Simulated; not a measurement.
# What LDA and CCSD(T) cost for YSi2NH8O2

YSi2NH8O2 has 14 atoms, and is taken here as neutral and with spin multiplicity 1. A run at the CCSD(T)/def2-TZVPP level (345 basis functions) took 9.0 s, on one NVIDIA H100 GPU and 2 threads of an AMD EPYC 7R13 (Zen 3). Every run below took under ten seconds.

Neighbour distances include: Y–Si 3.68 Å, Y–O 2.06 Å, Y–N 2.14 Å, Si–O 1.62 Å. Single points, computed with an electronic-structure code. Settings: core potential. Each one ran with one NVIDIA H100 GPU and 2 threads of an AMD EPYC 7R13 (Zen 3).

| Method | Basis | Energy (hartree) | Correlation energy (hartree) | HOMO–LUMO gap (eV) | Dipole (D) | Wall time | Notes |
| --- | --- | --- | --- | --- | --- | --- | --- |
| LDA | def2-TZVPP (345 functions) | −823.66881 | – | 3.19 | – | 2.2 s |  |
| revPBE-D4 | def2-TZVPP (345 functions) | −827.54324 | – | 3.24 | – | 2.1 s |  |
| B97M-V | def2-TZVPP (345 functions) | −827.49680 | – | 3.57 | – | 3.6 s |  |
| r²SCAN-D4 | def2-TZVPP (345 functions) | −827.54697 | – | 3.89 | 1.86 | 3.3 s | also forces |
| HSE06-D4 | def2-TZVPP (345 functions) | −827.17828 | – | 4.48 | – | 2.3 s |  |
| PBE0-D4 | def2-TZVPP (345 functions) | −827.20366 | – | 5.25 | – | 2.2 s |  |
| r²SCAN0-D4 | def2-TZVPP (345 functions) | −827.48093 | – | 5.71 | – | 2.3 s |  |
| PBE-QIDH | def2-TZVPP (345 functions) | −826.95428 | – | – | – | 3.5 s | 13 frozen orbitals |
| MP2 | def2-QZVPP (632 functions) | −826.33877 | −1.32577 | – | – | 4.8 s | 13 frozen orbitals |
| RPA@PBE | def2-TZVPP (345 functions) | −826.84352 | −1.95695 | – | – | 3.6 s | 13 frozen orbitals |
| CCSD(T) | def2-TZVPP (345 functions) | −826.27463 | −1.29524 | – | – | 9.0 s | 13 frozen orbitals |

No ratio to LDA/def2-TZVPP is drawn for the higher levels, because of different settings or a GPU on a shared host.

The CCSD(T)/def2-TZVPP run was launched with `dft run in.yaml --threads 2 --pin off --events-out ev --progress --plain --max-ram 22528MiB --backend cuda --devices 0, --max-vram 18GiB`.

Times are wall-clock times, each measured once on a host shared with other jobs, which makes it rough. Other jobs may have used the GPU too. The program was a development build of December 2026, and later builds may differ in speed. Unless noted, its times include a search for a lower state from other starts. Results belong to these settings; their convergence is not shown here.
